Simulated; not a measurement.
# How long does CCSD(T) take for C3H4FN?

C3H4FN (SMILES N=C1CC1F) has 9 atoms, and is taken here as neutral and with spin multiplicity 1. A run at the CCSD(T)/def2-TZVPP level (211 basis functions) finished in 2.2 min, on 2 threads of an Arm Neoverse V1.

Neighbour distances include: C–F 1.36 Å, C–N 1.25 Å, C–C 1.46 to 1.53 Å, N–H 1.02 Å. Single points, run with an electronic-structure code. Each run used 2 threads of an Arm Neoverse V1.

| Method | Basis | Energy (hartree) | Correlation energy (hartree) | HOMO–LUMO gap (eV) | Dipole (D) | Wall time | Notes |
| --- | --- | --- | --- | --- | --- | --- | --- |
| LDA | def2-TZVPP (211 functions) | −269.19436 | – | 3.67 | – | 1.5 s |  |
| revPBE-D4 | def2-TZVPP (211 functions) | −271.28849 | – | 3.81 | – | 2.5 s |  |
| B97M-V | def2-TZVPP (211 functions) | −271.30582 | – | 4.54 | – | 12 s |  |
| r²SCAN-D4 | def2-TZVPP (211 functions) | −271.20602 | – | 4.26 | 1.71 | 6.5 s | also forces |
| HSE06-D4 | def2-TZVPP (211 functions) | −271.03953 | – | 5.53 | – | 3.5 s |  |
| PBE0-D4 | def2-TZVPP (211 functions) | −271.05328 | – | 6.32 | – | 3.2 s |  |
| r²SCAN0-D4 | def2-TZVPP (211 functions) | −271.16995 | – | 6.62 | – | 6.0 s |  |
| PBE-QIDH | def2-TZVPP (211 functions) | −271.00390 | – | – | – | 7.0 s | 5 frozen orbitals |
| MP2 | def2-QZVPP (405 functions) | −270.84832 | −0.99611 | – | – | 26 s | 5 frozen orbitals |
| RPA@PBE | def2-TZVPP (211 functions) | −271.24195 | −1.45401 | – | – | 6.5 s | 5 frozen orbitals |
| CCSD(T) | def2-TZVPP (211 functions) | −270.83086 | −0.99042 | – | – | 2.2 min | 5 frozen orbitals |

On like hardware and at like settings, PBE-QIDH/def2-TZVPP took about 4.7 times as long as LDA/def2-TZVPP, RPA@PBE/def2-TZVPP about 4.3 times and CCSD(T)/def2-TZVPP about 88 times. No ratio to LDA/def2-TZVPP is drawn for r²SCAN-D4/def2-TZVPP or MP2/def2-QZVPP, since the runs differ in settings.

The CCSD(T)/def2-TZVPP run was launched with `dft run in.yaml --threads 2 --pin off --events-out ev --progress --plain --max-ram 4352MiB`.

Times are wall-clock times, each measured once on a shared host, where other jobs can slow it. The program was a development build of December 2026, and later builds may differ in speed. Unless noted, its times include a search for a lower state from other starts. The results hold for the settings shown, and need not be converged.
